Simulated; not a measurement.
# Timings for LiGeSi2H4F: HF and r²SCAN

LiGeSi2H4F has 9 atoms, and is taken here as neutral and with spin multiplicity 1. A run at the r²SCAN-D4/def2-SVP level (111 basis functions) finished in 13 s, on 2 threads of an AMD EPYC (Zen 3). Every run below took under a minute.

Neighbour distances include: Ge–Si 2.36 to 2.41 Å, Li–Ge 2.79 Å, Si–F 1.68 Å, Li–Si 2.65 Å. Single points, computed with an electronic-structure code. Each one ran with 2 threads of an AMD EPYC (Zen 3).

| Method | Basis | Energy (hartree) | Wall time | Notes |
| --- | --- | --- | --- | --- |
| r²SCAN-D4 | def2-SVP (111 functions) | −2765.02219 | 13 s | no search from other starts |
| HF | STO-3G (50 functions) | −2730.55649 | 3.9 s |  |

No ratio is drawn from the two times, since the runs differ in settings.

The r²SCAN-D4/def2-SVP run was launched with `dft run input.yaml --threads 2 --pin off --max-ram 4350MiB --events-out events.jsonl --progress --plain --runs-dir runs`.

Times are wall-clock times, each measured once on a shared host, where other jobs can slow it. The times of the program are those of a development build of December 2026. Unless noted, its times include a search for a lower state from other starts. Results belong to these settings; their convergence is not shown here.
